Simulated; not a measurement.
# Timings for C3H5BrF: HF and r²SCAN

C3H5BrF (SMILES C[C+](Br)CF) has 10 atoms, and is taken here with a charge of +1 and with spin multiplicity 1. A run at the r²SCAN-D4/def2-SVP level (113 basis functions) needed 1.4 s, on 2 threads of an Intel Xeon 6975P-C (Granite Rapids).

Neighbour distances: C–Br 1.83 Å, C–F 1.35 Å, C–C 1.44 to 1.47 Å, C–H 1.09 to 1.11 Å. Single points, computed with an electronic-structure code. Hardware for each run: 2 threads of an Intel Xeon 6975P-C (Granite Rapids).
- r²SCAN-D4 (def2-SVP, 113 functions; no search from other starts): 1.4 s; energy −2790.39400 hartree
- HF (STO-3G, 43 functions): 0.22 s; energy −2757.56372 hartree

No cost ratio is given, since the runs differ in settings.

The r²SCAN-D4/def2-SVP run was launched with `dft run input.yaml --threads 2 --pin off --max-ram 4350MiB --events-out events.jsonl --progress --plain --runs-dir runs`.

Each time is the wall time of a single run on a shared host, where other jobs can slow it. The program was a development build of December 2026, and later builds may differ in speed. Unless noted, its times include a search for a lower state from other starts. The results hold for the settings shown, and need not be converged.
